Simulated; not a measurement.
# The cost of calculations on C3H10N2Si2

C3H10N2Si2 (SMILES C=C1CN([SiH3])[SiH]1N) has 17 atoms, and is taken here as neutral and with spin multiplicity 1. A run at the CCSD(T)/def2-SVP level (156 basis functions) needed 62 s, on 2 threads of an Intel Xeon at 2.7 GHz.

Neighbour distances include: Si–N 1.71 to 1.76 Å, Si–C 1.89 Å, C–N 1.49 Å, C–C 1.34 to 1.53 Å. Single points, run with an electronic-structure code. Each one ran with 2 threads of an Intel Xeon at 2.7 GHz.

| Method | Basis | Energy (hartree) | Correlation energy (hartree) | Wall time | Notes |
| --- | --- | --- | --- | --- | --- |
| MP2 | def2-TZVPP (379 functions) | −807.49028 | −1.14852 | 26 s | 15 frozen orbitals |
| CCSD(T) | def2-SVP (156 functions) | −806.90500 | −1.03565 | 62 s | 15 frozen orbitals |

No cost ratio is given, since the runs differ in settings.

Another geometry was used too. Neighbour distances include: Si–N 1.72 to 1.75 Å, Si–C 1.89 Å, C–N 1.46 Å, C–C 1.32 to 1.50 Å. Single point, computed with an electronic-structure code. Settings: def2-SVP (156 functions); no search from other starts. r²SCAN-D4 took 3.9 s on 2 threads of an Intel Xeon at 2.7 GHz. Result: energy −808.30568 hartree.

The CCSD(T)/def2-SVP run was launched with `dft run input.yaml --threads 2 --pin off --max-ram 5220MiB --events-out events.jsonl --progress --plain --runs-dir runs`.

Each time is the wall time of a single run on a host shared with other jobs, which makes it rough. The times of the program are those of a development build of December 2026. Unless noted, its times include a search for a lower state from other starts. The results hold for the settings shown, and need not be converged.
